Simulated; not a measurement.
# Timings for OsN2: PBE and r²SCAN

The system is a crystal of composition OsN2. A run at the r²SCAN level (6 atoms, 8×8×14 k mesh) needed 1.7 min, on 1 thread of an Intel Xeon at 2.5 GHz (Skylake/Cascade Lake).

Cell: 6 atoms, space group Pnnm, edges of 4.146, 4.953 and 2.701 Å, angles of 90°, 9.25 Å³ per atom. Single points with forces and stress, computed with an electronic-structure code. Settings: no spin polarisation.

| Method | Basis | k mesh | Gap (eV) | Pressure (GPa) | Largest force (eV/Å) | Wall time | Hardware |
| --- | --- | --- | --- | --- | --- | --- | --- |
| PBE | PAW, 420 eV | 7×6×10 | none | −2.0 | 0.072 | 8.0 s | 2 threads, Intel Xeon at 2.5 GHz (Skylake/Cascade Lake) |
| r²SCAN | PAW, 500 eV | 8×8×14 | none | −7.8 | 0.044 | 1.7 min | 1 thread, Intel Xeon at 2.5 GHz (Skylake/Cascade Lake) |

No ratio is drawn from the two times, since the runs differ in hardware and settings.

Starting cell: 6 atoms, space group Pnnm, edges of 4.620, 5.206 and 2.511 Å, angles of 90°, 10.06 Å³ per atom. Relaxation of cell and atoms, run with an electronic-structure code. Settings: plane waves to 500 eV with PAW; a 4×4×8 k mesh; no spin polarisation. r²SCAN took 2.8 min on 1 thread of an Arm Neoverse V1. Result: relaxed volume 9.06 Å³/atom, no gap.

The r²SCAN (single point) run was launched with `dft run input.yaml --threads 1 --pin off --max-ram 2560MiB --backend cpu --events-out ev --progress --plain --runs-dir out`.

Each time is the wall time of a single run on a host shared with other jobs, which makes it rough. The program was a development build of December 2026, and later builds may differ in speed. The results hold for the settings shown, and need not be converged.
